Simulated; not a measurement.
# Timings for CoAl15O23: PBE, r²SCAN and more

The system is a supercell of composition CoAl15O23 with a charge of −1 per cell. A run at the r²SCAN level (39 atoms, 1×1×1 shifted k mesh) finished in 8.7 s, on 8 threads of an AMD EPYC 9R45 (Zen 5). Every run below took under ten seconds.

Cell: 39 atoms, edges of 5.181, 10.361 and 10.361 Å, angles of 55.3°, 8.98 Å³ per atom. Single points with forces, run with an electronic-structure code. Settings: a 1×1×1 shifted k mesh; spin-polarised; total moment held. Hardware for each run: 8 threads of an AMD EPYC 9R45 (Zen 5).

| Method | Basis | Gap (eV) | Largest force (eV/Å) | Net moment (μB) | Wall time |
| --- | --- | --- | --- | --- | --- |
| LDA | PAW (an earlier set), 420 eV | 0.15 | 0.576 | 1.00 | 3.1 s |
| PBE | PAW (an earlier set), 550 eV | 0.35 | 0.012 | 1.00 | 4.5 s |
| r²SCAN | PAW (an earlier set), 500 eV | 0.72 | – | 1.00 | 8.7 s |

No ratio to PBE is drawn for r²SCAN, since the runs differ in settings.

The r²SCAN run was launched with `dft run input.yaml --threads 8 --pin off --max-ram 18841MiB --backend cpu --events-out ev --progress --plain --runs-dir out`.

Each time is the wall time of a single run on a shared host, where other jobs can slow it. The times of the program are those of a development build of December 2026. With spin, its times can include a search for a lower state. Gaps lie between the cell's highest filled and lowest empty level on the k mesh. The 1×1×1 mesh is coarse, and a denser one would cost more. Some runs may not have reached the lowest state. The results hold for the settings shown, and need not be converged.
